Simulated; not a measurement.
# HfSiNH7O4: results and run times by method

HfSiNH7O4 has 14 atoms, and is taken here as neutral and with spin multiplicity 1. A run at the CCSD(T)/def2-TZVPP level (351 basis functions) took 10 s, on one NVIDIA H100 GPU and 4 threads of an AMD EPYC 7R13 (Zen 3). Every run below took under a minute.

Neighbour distances include: Hf–Si 2.95 Å, Hf–O 1.93 to 2.03 Å, Hf–N 2.54 Å, Si–O 1.62 Å. The geometry need not be a minimum. Single points, run with an electronic-structure code. Settings: core potential. Each one ran with one NVIDIA H100 GPU and 4 threads of an AMD EPYC 7R13 (Zen 3).

| Method | Basis | Energy (hartree) | Correlation energy (hartree) | HOMO–LUMO gap (eV) | Wall time | Notes |
| --- | --- | --- | --- | --- | --- | --- |
| LDA | def2-TZVPP (351 functions) | −694.02612 | – | – | 2.6 s |  |
| PBE-D4 | def2-TZVPP (351 functions) | −697.40422 | – | – | 2.7 s |  |
| B97M-V | def2-TZVPP (351 functions) | −697.74750 | – | – | 4.3 s |  |
| r²SCAN-D4 | def2-TZVPP (351 functions) | −697.74391 | – | – | 3.0 s |  |
| B3LYP-D4 | def2-TZVPP (351 functions) | −697.97564 | – | – | 2.9 s |  |
| PBE0-D4 | def2-TZVPP (351 functions) | −697.39868 | – | 8.38 | 3.1 s |  |
| ωB97M-V | def2-TZVPP (351 functions) | −697.71041 | – | – | 8.0 s |  |
| B2PLYP | def2-TZVPP (351 functions) | −697.46501 | – | – | 6.0 s | 10 frozen orbitals |
| MP2 | def2-QZVPP (646 functions) | −696.75318 | −1.78416 | – | 5.5 s | 10 frozen orbitals |
| RPA@PBE | def2-TZVPP (351 functions) | −697.33516 | −2.50162 | – | 7.0 s | 10 frozen orbitals |
| CCSD(T) | def2-TZVPP (351 functions) | −696.65270 | −1.71076 | – | 10 s | 10 frozen orbitals |

No ratio to PBE-D4/def2-TZVPP is drawn for the higher levels, because of different settings or a GPU on a shared host.

The CCSD(T)/def2-TZVPP run was launched with `dft run in.yaml --threads 4 --pin off --events-out ev --progress --plain --max-ram 46080MiB --backend cuda --devices 0, --max-vram 37GiB`.

Times are wall-clock times, each measured once on a shared host, where other jobs can slow it. Other jobs may have used the GPU too. The program was a development build of December 2026, and later builds may differ in speed. Unless noted, its times include a search for a lower state from other starts. The results hold for the settings shown, and need not be converged.
